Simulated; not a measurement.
The cost of calculations on GeSiH2O

GeSiH2O (SMILES O=[Si]=[GeH2]) has 5 atoms, and is taken here as neutral and with spin multiplicity 1. A run at the CCSD(T)/def2-TZVPP level (149 basis functions) took 24 s, on 2 threads of an Arm Neoverse V1. Every run below took under a minute.

Neighbour distances: Ge–Si 2.36 Å, Si–O 1.51 Å, Ge–H 1.61 Å. Single points, run with an electronic-structure code. Hardware for each run: 2 threads of an Arm Neoverse V1.

Method     Basis                    Energy (hartree)  Wall time  Notes
r²SCAN-D4  def2-SVP (74 functions)  −2442.40777       1.1 s      no search from other starts
HF         STO-3G (34 functions)    −2412.24134       0.14 s

No ratio is drawn from the two times, since the runs differ in settings.

Another geometry was used too. Neighbour distances: Ge–Si 2.29 Å, Si–O 1.51 Å, Ge–H 1.66 Å. Single point, run with an electronic-structure code. Settings: def2-TZVPP (149 functions). CCSD(T) (15 frozen orbitals) took 24 s on 2 threads of an Arm Neoverse V1. Result: energy −2440.96372 hartree, correlation energy −0.64528 hartree.

The CCSD(T)/def2-TZVPP run was launched with:
    dft run input.yaml --threads 2 --pin off --max-ram 4350MiB --events-out events.jsonl --progress --plain --runs-dir runs

Times are wall-clock times, each measured once on a host shared with other jobs, which makes it rough. The program was a development build of December 2026, and later builds may differ in speed. Unless noted, its times include a search for a lower state from other starts. Results belong to these settings; their convergence is not shown here.
